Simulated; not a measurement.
# AlSi2H7O2 at 11 levels of theory: results, times and hardware

AlSi2H7O2 (SMILES O[SiH]([SiH3])[O][AlH2]) has 12 atoms, and is taken here as neutral and with spin multiplicity 1. A run at the CCSD(T)/def2-TZVPP level (286 basis functions) needed 4.0 min, on 4 threads of an Arm Neoverse V1. Every run below took under five minutes.

Neighbour distances include: Si–Si 2.34 Å, Si–O 1.62 to 1.65 Å, Al–O 1.68 Å, Si–H 1.49 Å. Single points, computed with an electronic-structure code. Hardware for each run: 4 threads of an Arm Neoverse V1.

| Method | Basis | Energy (hartree) | Correlation energy (hartree) | HOMO–LUMO gap (eV) | Dipole (D) | Wall time | Notes |
| --- | --- | --- | --- | --- | --- | --- | --- |
| LDA | def2-TZVPP (286 functions) | −971.79891 | – | 4.34 | – | 1.7 s |  |
| revPBE-D4 | def2-TZVPP (286 functions) | −976.09267 | – | 4.56 | – | 2.8 s |  |
| B97M-V | def2-TZVPP (286 functions) | −976.05819 | – | 4.96 | – | 13 s |  |
| r²SCAN-D4 | def2-TZVPP (286 functions) | −976.14950 | – | 5.14 | 1.55 | 6.5 s | also forces |
| HSE06-D4 | def2-TZVPP (286 functions) | −975.75558 | – | 5.71 | – | 4.7 s |  |
| PBE0-D4 | def2-TZVPP (286 functions) | −975.78277 | – | 6.47 | – | 4.4 s |  |
| ωB97X-V | def2-TZVPP (286 functions) | −976.12190 | – | 10.66 | – | 11 s |  |
| B2PLYP | def2-TZVPP (286 functions) | −975.84818 | – | – | – | 7.5 s | 17 frozen orbitals |
| MP2 | def2-QZVPP (534 functions) | −974.73419 | −0.86446 | – | – | 30 s | 17 frozen orbitals |
| RPA@PBE | def2-TZVPP (286 functions) | −975.13361 | −1.37174 | – | – | 7.5 s | 17 frozen orbitals |
| CCSD(T) | def2-TZVPP (286 functions) | −974.71755 | −0.88147 | – | – | 4.0 min | 17 frozen orbitals |

At the same numerical settings on the same kind of machine, B2PLYP/def2-TZVPP took about 4.4 times as long as LDA/def2-TZVPP, RPA@PBE/def2-TZVPP about 4.4 times and CCSD(T)/def2-TZVPP about 140 times. No ratio to LDA/def2-TZVPP is drawn for r²SCAN-D4/def2-TZVPP or MP2/def2-QZVPP, since the runs differ in settings.

Times are wall-clock times, each measured once on a shared host, where other jobs can slow it. The program was a development build of December 2026, and later builds may differ in speed. Unless noted, its times include a search for a lower state from other starts. The results hold for the settings shown, and need not be converged.
